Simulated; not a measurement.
# What HF and r²SCAN cost for CH2FLiO

CH2FLiO has 6 atoms, and is taken here as neutral and with spin multiplicity 1. A run at the r²SCAN-D4/def2-SVP level (61 basis functions) needed 0.99 s, on 2 threads of an Arm Neoverse V1.

Neighbour distances: C–O 1.12 Å, Li–F 1.58 Å, Li–C 2.13 Å. No bond of normal length joins CFLiO, H and H, which come within 0.80 Å. Single points, run with an electronic-structure code. Each one ran with 2 threads of an Arm Neoverse V1.

| Method | Basis | Energy (hartree) | Wall time | Notes |
| --- | --- | --- | --- | --- |
| r²SCAN-D4 | def2-SVP (61 functions) | −221.62154 | 0.99 s | no search from other starts |
| HF | STO-3G (22 functions) | −217.70871 | 0.12 s |  |

No ratio is drawn from the two times, since the runs differ in settings.

The r²SCAN-D4/def2-SVP run was launched with `dft run input.yaml --threads 2 --pin off --max-ram 4350MiB --events-out events.jsonl --progress --plain --runs-dir runs`.

Each time is the wall time of a single run on a shared host, where other jobs can slow it. The program was a development build of December 2026, and later builds may differ in speed. Unless noted, its times include a search for a lower state from other starts. Results belong to these settings; their convergence is not shown here.
